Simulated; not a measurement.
# What LDA and BHLYP cost for CH4GaNO

CH4GaNO has 8 atoms, and is taken here with a charge of +1 and with spin multiplicity 2. A run at the BHLYP/cc-pVDZ level (89 basis functions) took 4.9 s, on 2 threads of an Intel Xeon Platinum 8488C (Sapphire Rapids).

Neighbour distances include: Ga–N 1.81 Å, Ga–C 2.03 Å, C–O 1.21 Å, Ga–H 1.56 Å. Single points, run with an electronic-structure code. Each one ran with 2 threads of an Intel Xeon Platinum 8488C (Sapphire Rapids).
- LDA (aug-pcseg-2, 289 functions; unrestricted; also forces): 12 s; energy −2090.74834 hartree
- BHLYP (cc-pVDZ, 89 functions; restricted open-shell): 4.9 s; energy −2094.84204 hartree

No cost ratio is given, since the runs differ in settings.

The BHLYP/cc-pVDZ run was launched with `dft run in.yaml --threads 2 --pin off --events-out ev --progress --plain --max-ram 4352MiB`.

Times are wall-clock times, each measured once on a shared host, where other jobs can slow it. The program was a development build of December 2026, and later builds may differ in speed. Unless noted, its times include a search for a lower state from other starts. The results hold for the settings shown, and need not be converged.
